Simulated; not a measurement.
The cost of calculations on GaBSiNH6

GaBSiNH6 has 10 atoms, and is taken here with a charge of +1 and with spin multiplicity 1. A run at the CCSD(T)/def2-SVP level (108 basis functions) finished in 9.6 s, on 2 threads of an Arm Neoverse V2.

Neighbour distances include: Si–N 1.80 Å, B–N 1.41 Å, Si–H 1.49 to 1.54 Å, N–H 1.03 Å. No bond of normal length joins BSiNH6 and Ga, which come within 2.22 Å. Single points, run with an electronic-structure code. Hardware for each run: 2 threads of an Arm Neoverse V2.

Method   Basis                       Energy (hartree)  Correlation energy (hartree)  HOMO–LUMO gap (eV)  Wall time  Notes
PBE0     def2-TZVPD (225 functions)  −2296.91465       –                             6.50                11 s       also forces
MP2      def2-TZVPP (236 functions)  −2295.31314       −0.63451                      –                   6.3 s      16 frozen orbitals
CCSD(T)  def2-SVP (108 functions)    −2294.83535       −0.60497                      –                   9.6 s      16 frozen orbitals

No ratio to PBE0/def2-TZVPD is drawn for MP2/def2-TZVPP or CCSD(T)/def2-SVP, since the runs differ in settings.

Another geometry was used too. Neighbour distances include: Si–N 1.81 Å, B–N 1.43 Å, Si–H 1.46 to 1.48 Å, N–H 1.02 Å. No bond of normal length joins BSiNH6 and Ga, which come within 2.46 Å. Single point, run with an electronic-structure code. Settings: def2-SVP (108 functions); no search from other starts. r²SCAN-D4 took 2.4 s on 2 threads of an Arm Neoverse V2. Result: energy −2296.85448 hartree, HOMO–LUMO gap 4.56 eV.

The CCSD(T)/def2-SVP run was launched with:
    dft run input.yaml --threads 2 --pin off --max-ram 4350MiB --events-out events.jsonl --progress --plain --runs-dir runs

Each time is the wall time of a single run on a shared host, where other jobs can slow it. The program was a development build of December 2026, and later builds may differ in speed. Unless noted, its times include a search for a lower state from other starts. Results belong to these settings; their convergence is not shown here.
